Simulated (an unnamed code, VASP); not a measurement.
Timings for Sc2GaBiO2: r²SCAN

The system is a crystal of composition Sc2GaBiO2. A run at the r²SCAN level (6 atoms, 8×8×6 k mesh) took 73 s in the unnamed code, on 1 thread of an Intel Xeon at 2.5 GHz (Skylake/Cascade Lake).

Starting cell: 6 atoms, space group Cmmm, edges of 4.432, 4.432 and 6.350 Å, angles of 90°, 90° and 95.4°, 20.70 Å³ per atom. Relaxation of cell and atoms, computed with VASP 6.6.1. Settings: plane waves to 600 eV with PAW (Bi_d, Ga_d, O, Sc_sv); a 3×3×2 k mesh; no spin polarisation; PBE. Result: relaxed volume 18.62 Å³/atom, no gap.

Another cell: 6 atoms, space group P4/mmm, edges of 4.236, 4.236 and 6.248 Å, angles of 90°, 18.69 Å³ per atom. Single point with forces and stress, run with the unnamed code. Settings: plane waves to 500 eV with PAW; an 8×8×6 k mesh; no spin polarisation. r²SCAN took 73 s on 1 thread of an Intel Xeon at 2.5 GHz (Skylake/Cascade Lake). Result: no gap, pressure −1.9 GPa.

The r²SCAN run was launched with:
    dft run input.yaml --threads 1 --pin off --max-ram 2560MiB --backend cpu --events-out ev --progress --plain --runs-dir out

Each time is the wall time of a single run on a shared host, where other jobs can slow it. The times of the unnamed code are those of a development build of December 2026. The 3×3×2 mesh is coarse, and a denser one would cost more. Results belong to these settings; their convergence is not shown here.
